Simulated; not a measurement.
The cost of calculations on C3H10OSi2

C3H10OSi2 (SMILES O=CC[SiH2]C[SiH3]) has 16 atoms, and is taken here as neutral and with spin multiplicity 1. A run at the CCSD(T)/def2-SVP level (142 basis functions) finished in 12 s, on 2 threads of an Intel Xeon 6975P-C (Granite Rapids).

Neighbour distances include: Si–C 1.88 to 1.92 Å, C–O 1.21 Å, C–C 1.50 Å, Si–H 1.49 Å. Single points, run with an electronic-structure code. Each run used 2 threads of an Intel Xeon 6975P-C (Granite Rapids).

Method   Basis                       Energy (hartree)  Correlation energy (hartree)  Wall time  Notes
MP2      def2-TZVPP (348 functions)  −773.24895        −0.99129                      9.9 s      14 frozen orbitals
CCSD(T)  def2-SVP (142 functions)    −772.73090        −0.90138                      12 s       14 frozen orbitals

No ratio is drawn from the two times, since the runs differ in settings.

Another geometry was used too. Neighbour distances include: Si–C 1.90 to 1.93 Å, C–O 1.20 Å, C–C 1.47 Å, Si–H 1.46 to 1.47 Å. Single point, computed with an electronic-structure code. Settings: def2-SVP (142 functions); no search from other starts. r²SCAN-D4 took 1.6 s on 2 threads of an Intel Xeon 6975P-C (Granite Rapids). Result: energy −774.04780 hartree, HOMO–LUMO gap 4.44 eV.

The CCSD(T)/def2-SVP run was launched with:
    dft run input.yaml --threads 2 --pin off --max-ram 5220MiB --events-out events.jsonl --progress --plain --runs-dir runs

Each time is the wall time of a single run on a shared host, where other jobs can slow it. The program was a development build of December 2026, and later builds may differ in speed. Unless noted, its times include a search for a lower state from other starts. The results hold for the settings shown, and need not be converged.
